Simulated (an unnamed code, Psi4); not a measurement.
# Timings for CHBFO: PBE, MP2 and more

CHBFO (SMILES O=[C]BF) has 5 atoms, and is taken here as neutral and with spin multiplicity 2. A run at the MP2/def2-TZVPP level (138 basis functions) took 9.9 s in the unnamed code, on 1 thread of an AMD EPYC (Zen 3).

Neighbour distances: C–O 1.16 Å, B–F 1.34 Å, B–C 1.50 Å, B–H 1.21 Å. Single points, computed with the unnamed code. Settings: unrestricted. Each run used 1 thread of an AMD EPYC (Zen 3).

| Method | Basis | Energy (hartree) | Correlation energy (hartree) | Dipole (D) | Wall time | Notes |
| --- | --- | --- | --- | --- | --- | --- |
| PBE0 | def2-TZVPD (163 functions) | −238.47376 | – | 0.69 | 16 s | also forces |
| MP2 | def2-TZVPP (138 functions) | −238.25865 | −0.70260 | – | 9.9 s | 4 frozen orbitals |
| CCSD(T) | def2-SVP (61 functions) | −237.85192 | −0.58892 | – | 13 s | 4 frozen orbitals |

No ratio to PBE0/def2-TZVPD is drawn for MP2/def2-TZVPP or CCSD(T)/def2-SVP, since the runs differ in settings.

Another geometry was used too. Neighbour distances: C–O 1.10 Å, B–F 1.27 Å, B–C 1.60 Å, B–H 1.18 Å. Single point, computed with Psi4 1.11. Settings: def2-SVPD (94 functions); unrestricted; PBE. Result: energy −238.18895 hartree, dipole 0.56 D.

Another geometry was used too. Neighbour distances: C–O 1.16 Å, B–F 1.34 Å, B–C 1.47 Å, B–H 1.17 Å. Single point, run with the unnamed code. Settings: def2-SVP (61 functions); unrestricted; no search from other starts. r²SCAN-D4 took 5.1 s on 1 thread of an AMD EPYC (Zen 3). Result: energy −238.32672 hartree.

The MP2/def2-TZVPP run was launched with `dft run input.yaml --threads 1 --pin off --max-ram 2610MiB --events-out events.jsonl --progress --plain --runs-dir runs`.

Times are wall-clock times, each measured once on a shared host, where other jobs can slow it. The unnamed code was a development build of December 2026, and later builds may differ in speed. Unless noted, its times include a search for a lower state from other starts. The results hold for the settings shown, and need not be converged.
